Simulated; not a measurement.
# How long does CCSD(T) take for AuAl4?

AuAl4 has 5 atoms, and is taken here with a charge of +1 and with spin multiplicity 1. A run at the CCSD(T)/def2-TZVPP level (224 basis functions) took 73 s, on 4 threads of an AMD EPYC 7B13 (Zen 3), building on an earlier run. Every run below took under five minutes.

Neighbour distances: Au–Al 2.74 to 2.75 Å, Al–Al 2.70 to 2.98 Å. Single points, computed with an electronic-structure code. Settings: no search from other starts; core potential; started from an earlier run. Each one ran with 4 threads of an AMD EPYC 7B13 (Zen 3).

| Method | Basis | Energy (hartree) | Correlation energy (hartree) | HOMO–LUMO gap (eV) | Wall time | Notes |
| --- | --- | --- | --- | --- | --- | --- |
| LDA | def2-TZVP (188 functions) | −1100.92140 | – | 0.13 | 1.2 s |  |
| PBE-D4 | def2-TZVP (188 functions) | −1104.79988 | – | 0.16 | 2.4 s | also forces |
| B97M-V | def2-TZVP (188 functions) | −1105.00445 | – | 0.36 | 7.5 s |  |
| r²SCAN-D4 | def2-TZVP (188 functions) | −1105.21029 | – | 0.27 | 3.8 s |  |
| BHLYP-D4 | def2-TZVP (188 functions) | −1105.12312 | – | 2.68 | 4.0 s |  |
| PBE0-D4 | def2-TZVP (188 functions) | −1104.81352 | – | 1.41 | 3.2 s |  |
| MP2 | def2-TZVP (188 functions) | −1102.96727 | −0.74309 | – | 3.5 s | 20 frozen orbitals |
| CCSD(T) | def2-TZVPP (224 functions) | −1103.16756 | −0.94287 | – | 73 s | 20 frozen orbitals |

No ratio to PBE-D4/def2-TZVP is drawn for the higher levels, since the runs differ in settings.

The CCSD(T)/def2-TZVPP run was launched with `dft run in.yaml --threads 4 --pin off --events-out ev --progress --plain --max-ram 4787MiB`.

Times are wall-clock times, each measured once on a shared host, where other jobs can slow it. The program was a development build of December 2026, and later builds may differ in speed. The results hold for the settings shown, and need not be converged.
